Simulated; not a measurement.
C2H7ClGe at 4 levels of theory: results, times and hardware

C2H7ClGe (SMILES C[CH2][GeH2][Cl]) has 11 atoms, and is taken here as neutral and with spin multiplicity 1. A run at the CCSD(T)/def2-SVP level (113 basis functions) needed 10 s, on 2 threads of an Arm Neoverse V2. Every run below took under a minute.

Neighbour distances include: Ge–Cl 2.18 Å, Ge–C 1.95 Å, C–C 1.52 Å, Ge–H 1.54 Å. Single points, run with an electronic-structure code. Each run used 2 threads of an Arm Neoverse V2.

Method   Basis                       Energy (hartree)  Correlation energy (hartree)  HOMO–LUMO gap (eV)  Dipole (D)  Wall time  Notes
PBE0     def2-TZVPD (237 functions)  −2617.20231       –                             8.06                2.54        8.4 s      also forces
MP2      def2-TZVPP (250 functions)  −2615.57496       −0.80576                      –                   –           5.1 s      16 frozen orbitals
CCSD(T)  def2-SVP (113 functions)    −2614.98158       −0.72178                      –                   –           10 s       16 frozen orbitals

No ratio to PBE0/def2-TZVPD is drawn for MP2/def2-TZVPP or CCSD(T)/def2-SVP, since the runs differ in settings.

Another geometry was used too. Neighbour distances include: Ge–Cl 2.10 Å, Ge–C 1.99 Å, C–C 1.52 Å, Ge–H 1.51 to 1.52 Å. Single point, computed with an electronic-structure code. Settings: def2-SVP (113 functions); no search from other starts. r²SCAN-D4 took 2.4 s on 2 threads of an Arm Neoverse V2. Result: energy −2617.11844 hartree.

The CCSD(T)/def2-SVP run was launched with:
    dft run input.yaml --threads 2 --pin off --max-ram 4350MiB --events-out events.jsonl --progress --plain --runs-dir runs

Each time is the wall time of a single run on a host shared with other jobs, which makes it rough. The program was a development build of December 2026, and later builds may differ in speed. Unless noted, its times include a search for a lower state from other starts. The results hold for the settings shown, and need not be converged.
